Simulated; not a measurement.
# C3H8N2Si2 at 3 levels of theory: results, times and hardware

C3H8N2Si2 (SMILES C=CN([SiH3])[SiH2]C#N) has 15 atoms, and is taken here as neutral and with spin multiplicity 1. A run at the CCSD(T)/def2-SVP level (146 basis functions) took 70 s, on 2 threads of an Intel Xeon at 2.5 GHz (Skylake/Cascade Lake). Every run below took under five minutes.

Neighbour distances include: Si–N 1.75 to 1.77 Å, Si–C 1.87 Å, C–N 1.16 to 1.41 Å, C–C 1.34 Å. Single points, run with an electronic-structure code. Each run used 2 threads of an Intel Xeon at 2.5 GHz (Skylake/Cascade Lake).

| Method | Basis | Energy (hartree) | Correlation energy (hartree) | Wall time | Notes |
| --- | --- | --- | --- | --- | --- |
| MP2 | def2-TZVPP (351 functions) | −806.27181 | −1.11302 | 43 s | 15 frozen orbitals |
| CCSD(T) | def2-SVP (146 functions) | −805.69711 | −1.00767 | 70 s | 15 frozen orbitals |

No ratio is drawn from the two times, since the runs differ in settings.

Another geometry was used too. Neighbour distances include: Si–N 1.74 to 1.75 Å, Si–C 1.87 Å, C–N 1.15 to 1.39 Å, C–C 1.32 Å. Single point, run with an electronic-structure code. Settings: def2-SVP (146 functions); no search from other starts. r²SCAN-D4 took 2.0 s on 4 threads of an Arm Neoverse V1. Result: energy −807.07647 hartree.

The CCSD(T)/def2-SVP run was launched with `dft run input.yaml --threads 2 --pin off --max-ram 5220MiB --events-out events.jsonl --progress --plain --runs-dir runs`.

Each time is the wall time of a single run on a shared host, where other jobs can slow it. The times of the program are those of a development build of December 2026. Unless noted, its times include a search for a lower state from other starts. Results belong to these settings; their convergence is not shown here.
